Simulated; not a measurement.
# NHSe at 11 levels of theory: results, times and hardware

NHSe has 3 atoms, and is taken here with a charge of +1 and with spin multiplicity 2. A run at the CCSDTQ/cc-pVDZ level (46 basis functions) finished in 1.9 min, on one NVIDIA H100 GPU and 2 threads of an AMD EPYC 7R13 (Zen 3). Every run below took under five minutes.

Neighbour distances: N–Se 1.65 Å, Se–H 1.54 Å. Single points, run with an electronic-structure code. Settings: cc-pVDZ (46 functions); unrestricted.

| Method | Energy (hartree) | Correlation energy (hartree) | Wall time | Hardware | Notes |
| --- | --- | --- | --- | --- | --- |
| PBE | −2456.00582 | – | 1.0 s | 1 thread, AMD EPYC 7R13 (Zen 3) |  |
| r²SCAN | −2456.37884 | – | 2.6 s | 1 thread, AMD EPYC 7R13 (Zen 3) |  |
| HF | −2454.43723 | – | 1.7 s | 1 thread, AMD EPYC 7R13 (Zen 3) |  |
| B3LYP | −2456.45377 | – | 1.9 s | 1 thread, AMD EPYC 7R13 (Zen 3) |  |
| PBE0 | −2456.06970 | – | 1.9 s | 1 thread, AMD EPYC 7R13 (Zen 3) |  |
| ωB97M-V | −2456.26181 | – | 6.0 s | 1 thread, AMD EPYC 7R13 (Zen 3) |  |
| PBE-QIDH | −2455.66280 | – | 3.5 s | 1 thread, AMD EPYC 7R13 (Zen 3) | 15 frozen orbitals |
| RPA@PBE | −2454.81637 | −0.43871 | 2.0 s | 1 thread, AMD EPYC 7R13 (Zen 3) | 15 frozen orbitals |
| CCSD(T) | −2454.70539 | −0.26816 | 9.5 s | 1 thread, AMD EPYC 7R13 (Zen 3) | 15 frozen orbitals |
| CCSDT(Q) | −2454.71008 | −0.27285 | 29 s | 1 thread, AMD EPYC 7R13 (Zen 3) | 15 frozen orbitals |
| CCSDTQ | −2454.70979 | −0.27256 | 1.9 min | 1 × NVIDIA H100 + 2 threads, AMD EPYC 7R13 (Zen 3) | 15 frozen orbitals |

No ratio to PBE is drawn for the higher levels, because of different hardware or searches for a lower state. ⟨S²⟩ of the unrestricted determinant reaches 1.39, against 0.75 for a pure spin state. CCSDTQ lies 4.40 millihartree below CCSD(T). The T1 diagnostic reaches 0.092, so coupled cluster is less dependable here than usual. A busy host probably lengthened the run of CCSDTQ.

The CCSDTQ run was launched with `dft run in.yaml --threads 2 --pin off --events-out ev --progress --plain --max-ram 24576MiB --backend cuda --devices 0, --max-vram 18GiB`.

Times are wall-clock times, each measured once on a host shared with other jobs, which makes it rough. Other jobs may have used the GPU too. The times of the program are those of a development build of December 2026. Unless noted, its times include a search for a lower state from other starts. The results hold for the settings shown, and need not be converged.
